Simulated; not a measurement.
# What PBEsol and HSE06 cost for LaZr31O63

The system is a supercell of composition LaZr31O63 with a charge of +2 per cell. A run at the HSE06 level (95 atoms, 1×1×1 shifted k mesh) took 80 s, on one NVIDIA GB200 GPU and 8 threads of an Arm Neoverse V2. Every run below took under five minutes.

Cell: 95 atoms, edges of 10.256, 10.423 and 10.590 Å, angles of 90°, 99.6° and 90°, 11.75 Å³ per atom. Single point with forces, populations and analysis of states, computed with an electronic-structure code. Settings: plane waves to 420 eV with PAW; a 1×1×1 shifted k mesh; spin-polarised; symmetry off. HSE06 took 80 s on one NVIDIA GB200 GPU and 8 threads of an Arm Neoverse V2. Result: gap 0.72 eV, largest force 1.551 eV/Å, net moment 1.00 μB.

The forces show that the atoms are well away from equilibrium.

Starting cell: 95 atoms, edges of 10.256, 10.423 and 10.590 Å, angles of 90°, 99.6° and 90°, 11.75 Å³ per atom. Its atoms' positions may differ from those above. Relaxation of the atoms, run with an electronic-structure code. Further output: populations. Settings: plane waves to 420 eV with PAW; a 1×1×1 shifted k mesh; spin-polarised; symmetry off. PBEsol took 10 s on one NVIDIA GB200 GPU and 8 threads of an Arm Neoverse V2. Result: gap 0.06 eV, net moment 0.99 μB.

The HSE06 run was launched with `dft run in.yaml --threads 8 --pin off --max-ram 118750MiB --runs-dir r --events-out ev --progress --plain --backend cuda --devices 0, --max-vram 170GiB`.

Each time is the wall time of a single run on a host shared with other jobs, which makes it rough. Other jobs may have used the GPU too. The times of the program are those of a development build of December 2026. With spin, its times can include a search for a lower state. Gaps lie between the cell's highest filled and lowest empty level on the k mesh. The results hold for the settings shown, and need not be converged.
